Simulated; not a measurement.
# Timings for GaAsH3: PBE, CCSDT(Q) and more

GaAsH3 has 5 atoms, and is taken here with a charge of +1 and with spin multiplicity 3, which need not be its ground state. A run at the CCSDT(Q)/cc-pVTZ level (128 basis functions) finished in 45 s, on one NVIDIA H100 GPU and 2 threads of an AMD EPYC 7R13 (Zen 3).

Neighbour distances: Ga–As 2.43 Å, As–H 1.53 Å, Ga–H 1.57 Å. Single points, computed with an electronic-structure code.

| Method | Basis | Energy (hartree) | Correlation energy (hartree) | Wall time | Hardware | Notes |
| --- | --- | --- | --- | --- | --- | --- |
| PBE | cc-pVTZ (128 functions) | −4161.60412 | – | 11 s | 1 × NVIDIA H100 + 2 threads, AMD EPYC 7R13 (Zen 3) | unrestricted |
| revPBE | cc-pVTZ (128 functions) | −4161.92612 | – | 13 s | 1 × NVIDIA H100 + 2 threads, AMD EPYC 7R13 (Zen 3) | unrestricted |
| r²SCAN | cc-pVTZ (128 functions) | −4162.21749 | – | 12 s | 1 × NVIDIA H100 + 2 threads, AMD EPYC 7R13 (Zen 3) | unrestricted; also forces |
| HF | cc-pVTZ (128 functions) | −4158.95975 | – | 6.0 s | 1 thread, AMD EPYC 7R13 (Zen 3) | unrestricted |
| B3LYP | cc-pVTZ (128 functions) | −4162.33566 | – | 6.5 s | 1 × NVIDIA H100 + 2 threads, AMD EPYC 7R13 (Zen 3) | unrestricted |
| PBE0 | cc-pVTZ (128 functions) | −4161.71229 | – | 7.5 s | 1 × NVIDIA H100 + 2 threads, AMD EPYC 7R13 (Zen 3) | unrestricted; also forces |
| ωB97M-V | cc-pVTZ (128 functions) | −4161.99932 | – | 14 s | 1 × NVIDIA H100 + 2 threads, AMD EPYC 7R13 (Zen 3) | unrestricted; also forces |
| B2PLYP | cc-pVTZ (128 functions) | −4161.40819 | – | 9.5 s | 1 × NVIDIA H100 + 2 threads, AMD EPYC 7R13 (Zen 3) | 28 frozen orbitals; unrestricted |
| MP2 | STO-3G (39 functions) | −4111.85141 | −0.04436 | 17 s | 1 thread, Arm Neoverse V1 | 28 frozen orbitals; restricted open-shell; density fitting |
| RPA@PBE | cc-pVTZ (128 functions) | −4159.27877 | −0.37041 | 13 s | 1 × NVIDIA H100 + 2 threads, AMD EPYC 7R13 (Zen 3) | 28 frozen orbitals; unrestricted |
| CCSD(T) | cc-pVTZ (128 functions) | −4159.16666 | −0.20691 | 14 s | 1 × NVIDIA H100 + 2 threads, AMD EPYC 7R13 (Zen 3) | 28 frozen orbitals; unrestricted; also forces |
| CCSDT(Q) | cc-pVTZ (128 functions) | −4159.16814 | −0.20838 | 45 s | 1 × NVIDIA H100 + 2 threads, AMD EPYC 7R13 (Zen 3) | 28 frozen orbitals; unrestricted |

No ratio to PBE/cc-pVTZ is drawn for the higher levels, because of different hardware or settings or searches for a lower state. CCSDT(Q)/cc-pVTZ lies 1.48 millihartree below CCSD(T)/cc-pVTZ.

The CCSDT(Q)/cc-pVTZ run was launched with `dft run in.yaml --threads 2 --pin off --events-out ev --progress --plain --max-ram 24576MiB --backend cuda --devices 0, --max-vram 18GiB`.

Each time is the wall time of a single run on a host shared with other jobs, which makes it rough. Other jobs may have used the GPU too. The times of the program are those of a development build of December 2026. Unless noted, its times include a search for a lower state from other starts. The results hold for the settings shown, and need not be converged.
